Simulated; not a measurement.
# How long does r²SCAN take for CH3AlFSi?

CH3AlFSi (SMILES C[Si][Al+][F]) has 7 atoms, and is taken here with a charge of +1 and with spin multiplicity 3, which need not be its ground state. A run at the r²SCAN-D4/def2-SVP level (79 basis functions) took 2.4 s, on 1 thread of an Intel Xeon 6975P-C (Granite Rapids).

Neighbour distances: Al–Si 2.48 Å, Al–F 1.65 Å, Si–C 1.92 Å, C–H 1.09 Å. Single points, run with an electronic-structure code. Settings: unrestricted. Each one ran with 1 thread of an Intel Xeon 6975P-C (Granite Rapids).
- r²SCAN-D4 (def2-SVP, 79 functions; no search from other starts): 2.4 s; energy −670.97030 hartree
- HF (STO-3G, 31 functions): 0.72 s; energy −661.58656 hartree

No cost ratio is given, since the runs differ in settings.

The r²SCAN-D4/def2-SVP run was launched with `dft run input.yaml --threads 1 --pin off --max-ram 2610MiB --events-out events.jsonl --progress --plain --runs-dir runs`.

Times are wall-clock times, each measured once on a shared host, where other jobs can slow it. The program was a development build of December 2026, and later builds may differ in speed. Unless noted, its times include a search for a lower state from other starts. Results belong to these settings; their convergence is not shown here.
